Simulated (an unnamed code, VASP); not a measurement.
# MnTlF3: results and run times by method

The system is a periodic cell of composition MnTlF3. A run at the HSE06 level (5 atoms, 4×4×4 k mesh) finished in 68 s in the unnamed code, on 4 threads of an Arm Neoverse V1, building on an earlier run.

Cell: 5 atoms, edges of 4.236, 4.236 and 4.234 Å, angles of 90°, 15.19 Å³ per atom. Single points with forces, stress and populations, computed with the unnamed code. Settings: plane waves to 420 eV with PAW; a 4×4×4 k mesh; spin-polarised. Each run used 4 threads of an Arm Neoverse V1.
- PBE (also fields on a grid): 5.3 s; gap 1.03 eV, pressure 3.5 GPa, largest force 0.015 eV/Å, net moment 5.00 μB
- HSE06 (started from an earlier run; also DOS and fields on a grid): 68 s; gap 3.31 eV, pressure 2.1 GPa, largest force 0.018 eV/Å, net moment 5.00 μB
- PBE0-D4 (started from an earlier run; also DOS): 77 s; gap 4.04 eV, pressure 0.0 GPa, largest force 0.018 eV/Å, net moment 5.00 μB

No ratio to PBE is drawn for HSE06 or PBE0-D4, since the runs differ in settings. From PBE to HSE06 the gap goes from 1.03 to 3.31 eV.

Cell: 5 atoms, edges of 4.236, 4.236 and 4.234 Å, angles of 90°, 15.19 Å³ per atom. Its atoms' positions may differ from those above. Single points with forces, stress and populations, run with VASP 6.6.1. Settings: spin-polarised.
- PBE+U (plane waves to 600 eV with PAW (F, Mn_pv, Tl_d); 6×6×6 mesh; U = 3.9 eV on Mn): gap 2.35 eV, pressure 4.0 GPa, largest force 0.021 eV/Å, net moment 5.00 μB
- r²SCAN+U (plane waves to 660 eV with PAW (F, Mn_pv, Tl_d); 5×5×5 mesh; U = 2 eV on Mn): gap 2.96 eV, pressure 0.4 GPa, largest force 0.020 eV/Å, net moment 5.00 μB

The HSE06 run was launched with `dft run input.yaml --threads 4 --pin off --max-ram 8192MiB --backend cpu --events-out ev --progress --plain --runs-dir out`.

Times are wall-clock times, each measured once on a host shared with other jobs, which makes it rough. The times of the unnamed code are those of a development build of December 2026. With spin, its times can include a search for a lower state. Gaps are read on the k mesh, which can miss the band edges. The results hold for the settings shown, and need not be converged.
